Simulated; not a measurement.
# The cost of calculations on CH3ClOS2W

CH3ClOS2W has 9 atoms, and is taken here as neutral and with spin multiplicity 1. A run at the CCSD(T)/def2-SVP level (129 basis functions) took 37 s, on 2 threads of an Arm Neoverse V2. Every run below took under a minute.

Neighbour distances include: W–Cl 2.27 Å, W–S 2.11 to 2.33 Å, W–O 1.89 Å, W–C 2.12 Å. Single points, computed with an electronic-structure code. Settings: core potential. Each one ran with 2 threads of an Arm Neoverse V2.

| Method | Basis | Energy (hartree) | Correlation energy (hartree) | Wall time | Notes |
| --- | --- | --- | --- | --- | --- |
| MP2 | def2-TZVPP (286 functions) | −1437.08359 | −1.48766 | 13 s | 17 frozen orbitals |
| CCSD(T) | def2-SVP (129 functions) | −1436.15144 | −1.16966 | 37 s | 17 frozen orbitals |

No ratio is drawn from the two times, since the runs differ in settings.

The CCSD(T)/def2-SVP run was launched with `dft run input.yaml --threads 2 --pin off --max-ram 6090MiB --events-out events.jsonl --progress --plain --runs-dir runs`.

Times are wall-clock times, each measured once on a host shared with other jobs, which makes it rough. The times of the program are those of a development build of December 2026. Unless noted, its times include a search for a lower state from other starts. Results belong to these settings; their convergence is not shown here.
